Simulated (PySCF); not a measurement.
# The cost of calculations on C3H3

C3H3 has 6 atoms, and is taken here with a charge of +1 and with spin multiplicity 1. A run at the B3LYP-D3(BJ)/def2-TZVP level (111 basis functions) finished in 1.4 s in PySCF, on 1 thread of an Arm Neoverse V1. Every run below took under ten seconds.

Neighbour distances: C–C 1.33 to 1.59 Å, C–H 1.10 to 1.25 Å. Single points, computed with PySCF 2.14.0 (with in-house routines). Settings: def2-TZVP (111 functions); density fitting. Hardware for each run: 1 thread of an Arm Neoverse V1.

| Method | Energy (hartree) | HOMO–LUMO gap (eV) | Wall time |
| --- | --- | --- | --- |
| BP86-D3(BJ) | −115.65842 | 3.64 | 3.2 s |
| PBE-D3(BJ) | −115.50661 | 3.60 | 3.3 s |
| B3LYP-D3(BJ) | −115.66257 | 5.76 | 1.4 s |
| LC-ωPBE | −115.56244 | 11.63 | 3.2 s |
| PBE0-D3(BJ) | −115.51426 | 6.25 | 1.2 s |

At the same numerical settings on the same kind of machine, LC-ωPBE took about as long as PBE-D3(BJ). No ratio to PBE-D3(BJ) is drawn for B3LYP-D3(BJ) or PBE0-D3(BJ), because of a very short run.

Times are wall-clock times, each measured once on a shared host, where other jobs can slow it. Results belong to these settings; their convergence is not shown here.
